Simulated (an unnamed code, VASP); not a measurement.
# B15As16H at 3 levels of theory: results, times and hardware

The system is a supercell of composition B15As16H with a charge of −1 per cell. A run at the PBE0 level (32 atoms, 1×1×1 shifted k mesh) finished in 13 min in VASP, with 1 MPI rank on an Intel Xeon.

Cell: 32 atoms, edges of 8.330 Å, angles of 109.5°, 13.90 Å³ per atom. Single points with forces, stress and populations, run with VASP 6.6.1. Settings: plane waves to 420 eV with PAW (As, B, H); a 1×1×1 shifted k mesh; spin-polarised; symmetry off; total moment held. Each one ran with 1 MPI rank on an Intel Xeon.

| Method | Largest force (eV/Å) | Net moment (μB) | Wall time | Notes |
| --- | --- | --- | --- | --- |
| PBE | 0.083 | 1.00 | 3.7 min |  |
| PBE0 | 0.599 | 1.00 | 13 min | PRECFOCK = Fast |

No cost ratio is given, since the runs differ in settings. The time of PBE0 includes a first step with PBE, which took 3.3 min.

Cell: 32 atoms, edges of 8.330 Å, angles of 109.5°, 13.90 Å³ per atom. Its atoms' positions may differ from those above. Single points with forces, run with the unnamed code. Settings: a 1×1×1 shifted k mesh; spin-polarised; total moment held. Each one ran with 8 threads of an Arm Neoverse V2.

| Method | Basis | Gap (eV) | Largest force (eV/Å) | Net moment (μB) |
| --- | --- | --- | --- | --- |
| PBE | PAW (an earlier set), 550 eV | 0.32 | 0.007 | 1.00 |
| r²SCAN | PAW (an earlier set), 500 eV | 0.55 | 0.146 | 1.00 |

Each step of the PBE0 run was launched with `mpirun -np 1 vasp_std > vasp.out`.

Each time is the wall time of a single run on a shared host, where other jobs can slow it. Gaps lie between the cell's highest filled and lowest empty level on the k mesh. The 1×1×1 mesh is coarse, and a denser one would cost more. Results belong to these settings; their convergence is not shown here.
